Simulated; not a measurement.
# The cost of calculations on VS2

VS2 has 3 atoms, and is taken here with a charge of −1 and with spin multiplicity 3, which need not be its ground state. A run at the PBE0-D4/def2-TZVPD level (140 basis functions) finished in 11 s, on 4 threads of an Intel Xeon Platinum 8259CL (Cascade Lake).

Neighbour distances: V–S 2.02 Å. Single points, computed with an electronic-structure code. Settings: def2-TZVPD (140 functions); unrestricted; no search from other starts. Each run used 4 threads of an Intel Xeon Platinum 8259CL (Cascade Lake).

| Method | Energy (hartree) | Wall time | Notes |
| --- | --- | --- | --- |
| PBE-D4 | −1739.98563 | 4.5 s | started from an earlier run |
| r²SCAN-D4 | −1740.45794 | 12 s | started from an earlier run |
| PBE0-D4 | −1740.03453 | 11 s |  |

No ratio to PBE-D4 is drawn for r²SCAN-D4 or PBE0-D4, because of different settings or a start from an earlier run. The highest filled level lies above zero in at least one run, where the extra charge is then held only by the finite basis.

The PBE0-D4 run was launched with `dft run in.yaml --threads 4 --pin off --events-out ev --progress --plain --max-ram 3916MiB`.

Each time is the wall time of a single run on a shared host, where other jobs can slow it. The program was a development build of December 2026, and later builds may differ in speed. The results hold for the settings shown, and need not be converged.
